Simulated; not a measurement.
# The cost of calculations on CH3AlFNa

CH3AlFNa has 7 atoms, and is taken here as neutral and with spin multiplicity 1. A run at the CCSD(T)/def2-TZVPP level (178 basis functions) took 54 s, on 2 threads of an Arm Neoverse V1.

Neighbour distances include: Na–Al 3.36 Å, Al–F 1.67 Å, Al–C 1.86 Å, Na–C 2.33 Å. Single points, computed with an electronic-structure code. Settings: def2-TZVPP (178 functions). Each one ran with 2 threads of an Arm Neoverse V1.

| Method | Energy (hartree) | Correlation energy (hartree) | HOMO–LUMO gap (eV) | Wall time | Notes |
| --- | --- | --- | --- | --- | --- |
| PBE-D4 | −544.20423 | – | – | 2.4 s |  |
| r²SCAN-D4 | −544.48387 | – | – | 4.7 s |  |
| B3LYP-D4 | −544.65660 | – | – | 3.1 s |  |
| PBE0-D4 | −544.24491 | – | 3.61 | 3.0 s |  |
| ωB97M-V | −544.52706 | – | – | 11 s |  |
| CCSD(T) | −543.68217 | −0.73480 | – | 54 s | 8 frozen orbitals |

At the same numerical settings on the same kind of machine, r²SCAN-D4 took about 2.0 times as long as PBE-D4, ωB97M-V about 4.4 times and CCSD(T) about 22 times.

The CCSD(T) run was launched with `dft run in.yaml --threads 2 --pin off --events-out ev --progress --plain --max-ram 4352MiB`.

Times are wall-clock times, each measured once on a host shared with other jobs, which makes it rough. The program was a development build of December 2026, and later builds may differ in speed. Unless noted, its times include a search for a lower state from other starts. The results hold for the settings shown, and need not be converged.
